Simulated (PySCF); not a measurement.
# Timings for C7H10Si: PW91, HSE06 and more

C7H10Si (SMILES CC(C)C#CC#C[SiH3]) has 18 atoms, and is taken here as neutral and with spin multiplicity 1. An NMR calculation at the HSE06/pcSseg-1 level (193 basis functions) finished in 35 s in PySCF, on 1 thread of an Arm Neoverse V2. Every run below took under a minute.

Neighbour distances: Si–C 1.84 Å, C–C 1.21 to 1.53 Å, Si–H 1.47 Å, C–H 1.09 to 1.10 Å. NMR calculations, run with PySCF 2.14.0 (with in-house routines). Settings: pcSseg-1 (193 functions); density fitting. Each one ran with 1 thread of an Arm Neoverse V2.
- PW91 (also field gradients and a triplet excitation): 38 s; mean C shielding 122.5 ppm, mean H shielding 29.30 ppm, HOMO–LUMO gap 4.35 eV
- HSE06 (continuum solvent, acetone): 35 s; mean C shielding 126.5 ppm, mean H shielding 29.32 ppm, HOMO–LUMO gap 5.55 eV
- PBE0 (also field gradients): 27 s; mean C shielding 127.1 ppm, mean H shielding 29.40 ppm, HOMO–LUMO gap 6.27 eV

No ratio to PW91 is drawn for HSE06 or PBE0, since the runs differ in settings.

Times are wall-clock times, each measured once on a shared host, where other jobs can slow it. Results belong to these settings; their convergence is not shown here.
